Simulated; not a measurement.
# How long does CCSD(T) take for MgBr2?

MgBr2 has 3 atoms, and is taken here with a charge of −1 and with spin multiplicity 4, which need not be its ground state. A run at the CCSD(T)/def2-SVPD level (103 basis functions) took 13 s, on 4 threads of an Arm Neoverse V1, building on an earlier run. Every run below took under a minute.

Neighbour distances: Br–Br 2.90 Å, Mg–Br 2.71 Å. Single points, computed with an electronic-structure code. Settings: unrestricted; no search from other starts; started from an earlier run. Each run used 4 threads of an Arm Neoverse V1.

| Method | Basis | Energy (hartree) | Correlation energy (hartree) | Wall time | Notes |
| --- | --- | --- | --- | --- | --- |
| PBE-D4 | def2-TZVPD (149 functions) | −5347.53907 | – | 2.5 s |  |
| revPBE-D4 | def2-TZVPD (149 functions) | −5347.95258 | – | 2.4 s |  |
| r²SCAN-D4 | def2-TZVPD (149 functions) | −5348.37904 | – | 7.0 s |  |
| BHLYP-D4 | def2-TZVPD (149 functions) | −5348.41078 | – | 6.0 s |  |
| HSE06-D4 | def2-TZVPD (149 functions) | −5347.73625 | – | 4.5 s |  |
| PBE0-D4 | def2-TZVPD (149 functions) | −5347.73269 | – | 4.4 s |  |
| B2PLYP | def2-TZVPD (149 functions) | −5347.58980 | – | 6.5 s | 19 frozen orbitals |
| MP2 | def2-TZVPD (149 functions) | −5345.21956 | −0.73030 | 3.5 s | 19 frozen orbitals |
| RPA@PBE | def2-TZVPD (149 functions) | −5345.56548 | −1.11788 | 4.0 s | 19 frozen orbitals |
| CCSD(T) | def2-SVPD (103 functions) | −5344.31292 | −0.51839 | 13 s | 19 frozen orbitals |

No ratio to PBE-D4/def2-TZVPD is drawn for the higher levels, because of different settings or a start from an earlier run. The highest filled level lies above zero in at least one run, where the extra charge is then held only by the finite basis.

The CCSD(T)/def2-SVPD run was launched with `dft run in.yaml --threads 4 --pin off --events-out ev --progress --plain --max-ram 3916MiB`.

Each time is the wall time of a single run on a shared host, where other jobs can slow it. The times of the program are those of a development build of December 2026. Results belong to these settings; their convergence is not shown here.
